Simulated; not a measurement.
# How long does CCSD(T) take for BHOBrCl?

BHOBrCl has 5 atoms, and is taken here as neutral and with spin multiplicity 1. A run at the CCSD(T)/def2-TZVPP level (166 basis functions) needed 16 s, on 2 threads of an Intel Xeon 6975P-C (Granite Rapids). Every run below took under a minute.

Neighbour distances: B–Br 1.93 Å, B–Cl 1.74 Å, B–O 1.34 Å, O–H 0.96 Å. Single points, run with an electronic-structure code. Hardware for each run: 2 threads of an Intel Xeon 6975P-C (Granite Rapids).

| Method | Basis | Energy (hartree) | Correlation energy (hartree) | HOMO–LUMO gap (eV) | Wall time | Notes |
| --- | --- | --- | --- | --- | --- | --- |
| BLYP-D4 | def2-TZVPP (166 functions) | −3135.23230 | – | – | 1.0 s |  |
| PBE-D4 | def2-TZVPP (166 functions) | −3134.53574 | – | – | 1.1 s |  |
| B97M-V | def2-TZVPP (166 functions) | −3134.63172 | – | – | 3.0 s |  |
| r²SCAN-D4 | def2-TZVPP (166 functions) | −3135.12899 | – | – | 1.8 s |  |
| HF | STO-3G (38 functions) | −3098.18145 | – | – | 0.10 s |  |
| B3LYP-D4 | def2-TZVPP (166 functions) | −3135.27615 | – | – | 1.5 s |  |
| PBE0-D4 | def2-TZVPP (166 functions) | −3134.66546 | – | 8.08 | 1.4 s |  |
| ωB97M-V | def2-TZVPP (166 functions) | −3135.03017 | – | – | 3.7 s |  |
| PBE-QIDH | def2-TZVPP (166 functions) | −3134.25716 | – | – | 2.5 s | 16 frozen orbitals |
| MP2 | def2-QZVPP (303 functions) | −3133.46846 | −1.16174 | – | 7.5 s | 16 frozen orbitals |
| RPA@PBE | def2-TZVPP (166 functions) | −3133.41847 | −1.22671 | – | 2.0 s | 16 frozen orbitals |
| CCSD(T) | def2-TZVPP (166 functions) | −3133.09253 | −0.85228 | – | 16 s | 16 frozen orbitals |

At the same numerical settings on the same kind of machine, PBE-QIDH/def2-TZVPP took about 2.2 times as long as PBE-D4/def2-TZVPP, RPA@PBE/def2-TZVPP about 1.9 times and CCSD(T)/def2-TZVPP about 14 times. No ratio to PBE-D4/def2-TZVPP is drawn for MP2/def2-QZVPP, since the runs differ in settings.

The CCSD(T)/def2-TZVPP run was launched with `dft run in.yaml --threads 2 --pin off --events-out ev --progress --plain --max-ram 4352MiB`.

Times are wall-clock times, each measured once on a host shared with other jobs, which makes it rough. The times of the program are those of a development build of December 2026. Unless noted, its times include a search for a lower state from other starts. The results hold for the settings shown, and need not be converged.
